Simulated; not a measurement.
# SnSiNH4F at 2 levels of theory: results, times and hardware

SnSiNH4F (SMILES N[SiH]=[SnH][F]) has 8 atoms, and is taken here as neutral and with spin multiplicity 1. A run at the r²SCAN-D4/def2-SVP level (92 basis functions) needed 1.7 s, on 1 thread of an Intel Xeon 6975P-C (Granite Rapids). Every run below took under ten seconds.

Neighbour distances include: Sn–Si 2.69 Å, Sn–F 2.11 Å, Si–N 1.70 Å, Sn–H 2.00 Å. Single points, computed with an electronic-structure code. Each one ran with 1 thread of an Intel Xeon 6975P-C (Granite Rapids).

| Method | Basis | Energy (hartree) | HOMO–LUMO gap (eV) | Wall time | Notes |
| --- | --- | --- | --- | --- | --- |
| r²SCAN-D4 | def2-SVP (92 functions) | −660.57179 | 3.13 | 1.7 s | no search from other starts; core potential |
| HF | STO-3G (50 functions) | −6402.90200 | – | 0.52 s |  |

No cost ratio is given, since the runs differ in settings.

The r²SCAN-D4/def2-SVP run was launched with `dft run input.yaml --threads 1 --pin off --max-ram 2610MiB --events-out events.jsonl --progress --plain --runs-dir runs`.

Each time is the wall time of a single run on a host shared with other jobs, which makes it rough. The program was a development build of December 2026, and later builds may differ in speed. Unless noted, its times include a search for a lower state from other starts. Results belong to these settings; their convergence is not shown here.
